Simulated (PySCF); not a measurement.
# The cost of calculations on NdN2H4

NdN2H4 has 7 atoms, and is taken here with a charge of +1 and with spin multiplicity 1. A run at the CAM-B3LYP level (81 basis functions) finished in 5.5 s in PySCF, on 2 threads of an Intel Xeon Platinum 8375C (Ice Lake), building on an earlier run.

Neighbour distances: Nd–N 2.14 Å, Nd–H 2.83 to 2.84 Å, N–H 1.03 Å. Single points with forces, computed with PySCF 2.14.0. Settings: Nd lcecp-1-SVP with ECP49, N def2-SVP, H def2-SVP (81 functions); density fitting; 3 f electrons in the core, outside the multiplicity; started from an earlier run. Each one ran with 2 threads of an Intel Xeon Platinum 8375C (Ice Lake).

| Method | Energy (hartree) | HOMO–LUMO gap (eV) | Wall time |
| --- | --- | --- | --- |
| TPSS | −145.61355 | 3.46 | 6.9 s |
| HF | −144.47983 | 10.23 | 2.0 s |
| CAM-B3LYP | −145.49322 | 7.19 | 5.5 s |
| TPSSh | −145.59216 | 4.21 | 6.4 s |

No ratio to TPSS is drawn for CAM-B3LYP or TPSSh, because of a start from an earlier run.

The CAM-B3LYP run was launched with `OMP_NUM_THREADS=2 python run.py`.

Each time is the wall time of a single run on a shared host, where other jobs can slow it. Results belong to these settings; their convergence is not shown here.
